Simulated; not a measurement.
# C3H5FOSi: results and run times by method

C3H5FOSi has 11 atoms, and is taken here as neutral and with spin multiplicity 1. A geometry optimisation at the PBE0/6-31G* level (104 basis functions) finished in 74 s, on 2 threads of an Intel Xeon Platinum 8488C (Sapphire Rapids). Every run below took under five minutes.

Neighbour distances at the start include: Si–C 1.73 Å, C–F 1.39 Å, C–O 1.23 Å, C–C 1.42 to 1.49 Å. Geometry optimisations, computed with an electronic-structure code.
- PBE-D4 (def2-SVP, 113 functions): 26 s on 4 threads of an Arm Neoverse V1; energy −581.02160 hartree, dipole 2.22 D
- PBE0 (6-31G*, 104 functions): 74 s on 2 threads of an Intel Xeon Platinum 8488C (Sapphire Rapids); energy −581.33823 hartree, dipole 3.20 D

No cost ratio is given, since the runs differ in hardware and settings.

The PBE0/6-31G* run was launched with `dft run input.yaml --threads 2 --pin off --max-ram 3072MiB --backend cpu --events-out ev --progress --plain --runs-dir out`.

Each time is the wall time of a single run on a host shared with other jobs, which makes it rough. The program was a development build of December 2026, and later builds may differ in speed. Unless noted, its times include a search for a lower state from other starts. Results belong to these settings; their convergence is not shown here.
